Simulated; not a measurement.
# How long does CCSD(T) take for C2H6FInSi?

C2H6FInSi has 11 atoms, and is taken here as neutral and with spin multiplicity 1. A run at the CCSD(T)/def2-SVP level (116 basis functions) needed 22 s, on 2 threads of an Arm Neoverse V1. Every run below took under a minute.

Neighbour distances include: In–C 2.36 Å, Si–F 1.67 Å, Si–C 1.83 Å, C–C 1.53 Å. Single points, computed with an electronic-structure code. Settings: core potential. Each one ran with 2 threads of an Arm Neoverse V1.
- PBE0 (def2-SVPD, 167 functions; also forces): 8.1 s; energy −658.81899 hartree, HOMO–LUMO gap 3.84 eV, dipole 1.72 D
- MP2 (def2-TZVPP, 269 functions; 12 frozen orbitals): 11 s; energy −657.96011 hartree, correlation energy −1.00003 hartree
- CCSD(T) (def2-SVP, 116 functions; 12 frozen orbitals): 22 s; energy −657.35117 hartree, correlation energy −0.71397 hartree

No ratio to PBE0/def2-SVPD is drawn for MP2/def2-TZVPP or CCSD(T)/def2-SVP, since the runs differ in settings.

Another geometry was used too. Neighbour distances include: In–C 2.46 Å, Si–F 1.71 Å, Si–C 1.86 Å, C–C 1.54 Å. Single point, run with an electronic-structure code. Settings: def2-SVP (116 functions); no search from other starts; core potential. r²SCAN-D4 took 2.9 s on 2 threads of an Arm Neoverse V1. Result: energy −659.06362 hartree.

The CCSD(T)/def2-SVP run was launched with `dft run input.yaml --threads 2 --pin off --max-ram 4350MiB --events-out events.jsonl --progress --plain --runs-dir runs`.

Times are wall-clock times, each measured once on a host shared with other jobs, which makes it rough. The program was a development build of December 2026, and later builds may differ in speed. Unless noted, its times include a search for a lower state from other starts. Results belong to these settings; their convergence is not shown here.
